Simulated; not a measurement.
# Timings for C3H7NOSi: HF and r²SCAN

C3H7NOSi (SMILES N=C1CO[SiH2]C1) has 13 atoms, and is taken here as neutral and with spin multiplicity 1. A run at the r²SCAN-D4/def2-SVP level (123 basis functions) took 3.0 s, on 2 threads of an Intel Xeon at 2.7 GHz. Every run below took under ten seconds.

Neighbour distances include: Si–O 1.63 Å, Si–C 1.90 Å, C–O 1.40 Å, C–N 1.26 Å. Single points, run with an electronic-structure code. Hardware for each run: 2 threads of an Intel Xeon at 2.7 GHz.
- r²SCAN-D4 (def2-SVP, 123 functions; no search from other starts): 3.0 s; energy −537.56259 hartree
- HF (STO-3G, 41 functions): 0.51 s; energy −529.48134 hartree

No ratio is drawn from the two times, since the runs differ in settings.

The r²SCAN-D4/def2-SVP run was launched with `dft run input.yaml --threads 2 --pin off --max-ram 4350MiB --events-out events.jsonl --progress --plain --runs-dir runs`.

Times are wall-clock times, each measured once on a host shared with other jobs, which makes it rough. The program was a development build of December 2026, and later builds may differ in speed. Unless noted, its times include a search for a lower state from other starts. The results hold for the settings shown, and need not be converged.
